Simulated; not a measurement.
# How long does r²SCAN take for CH3BSi?

CH3BSi (SMILES [BH-]#C[SiH2]) has 6 atoms, and is taken here with a charge of −1 and with spin multiplicity 2. A run at the r²SCAN-D4/def2-SVPD level (88 basis functions) needed 3.3 s, on 2 threads of an AMD EPYC 7R43 (Zen 3). Every run below took under ten seconds.

Neighbour distances: Si–C 1.78 Å, B–C 1.34 Å, Si–H 1.51 Å, B–H 1.18 Å. Single points, computed with an electronic-structure code. Settings: unrestricted. Each run used 2 threads of an AMD EPYC 7R43 (Zen 3).
- r²SCAN-D4 (def2-SVPD, 88 functions; no search from other starts): 3.3 s; energy −353.97298 hartree
- HF (STO-3G, 22 functions): 0.27 s; energy −348.80689 hartree

No ratio is drawn from the two times, since the runs differ in settings. The highest filled level lies above zero in at least one run, where the extra charge is then held only by the finite basis. ⟨S²⟩ of the unrestricted determinant reaches 1.05, against 0.75 for a pure spin state.

The r²SCAN-D4/def2-SVPD run was launched with `dft run input.yaml --threads 2 --pin off --max-ram 4350MiB --events-out events.jsonl --progress --plain --runs-dir runs`.

Times are wall-clock times, each measured once on a host shared with other jobs, which makes it rough. The times of the program are those of a development build of December 2026. Unless noted, its times include a search for a lower state from other starts. The results hold for the settings shown, and need not be converged.
